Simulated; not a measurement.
ZnSnSiF2: results and run times by method

ZnSnSiF2 (SMILES F[Si]#[Sn][Zn][F]) has 5 atoms, and is taken here as neutral and with spin multiplicity 1. A run at the r²SCAN-D4/def2-SVP level (103 basis functions) finished in 5.4 s, on 1 thread of an Arm Neoverse V2. Every run below took under a minute.

Neighbour distances: Zn–Sn 2.56 Å, Sn–Si 2.36 Å, Zn–F 1.77 Å, Si–F 1.62 Å. Single points, computed with an electronic-structure code. Hardware for each run: 1 thread of an Arm Neoverse V2.

Method     Basis                     Energy (hartree)  HOMO–LUMO gap (eV)  Wall time  Notes
r²SCAN-D4  def2-SVP (103 functions)  −2482.35638       1.92                5.4 s      no search from other starts; core potential
HF         STO-3G (64 functions)     −8202.15435       –                   15 s

No ratio is drawn from the two times, since the runs differ in settings.

The r²SCAN-D4/def2-SVP run was launched with:
    dft run input.yaml --threads 1 --pin off --max-ram 2610MiB --events-out events.jsonl --progress --plain --runs-dir runs

Each time is the wall time of a single run on a host shared with other jobs, which makes it rough. The program was a development build of December 2026, and later builds may differ in speed. Unless noted, its times include a search for a lower state from other starts. Results belong to these settings; their convergence is not shown here.
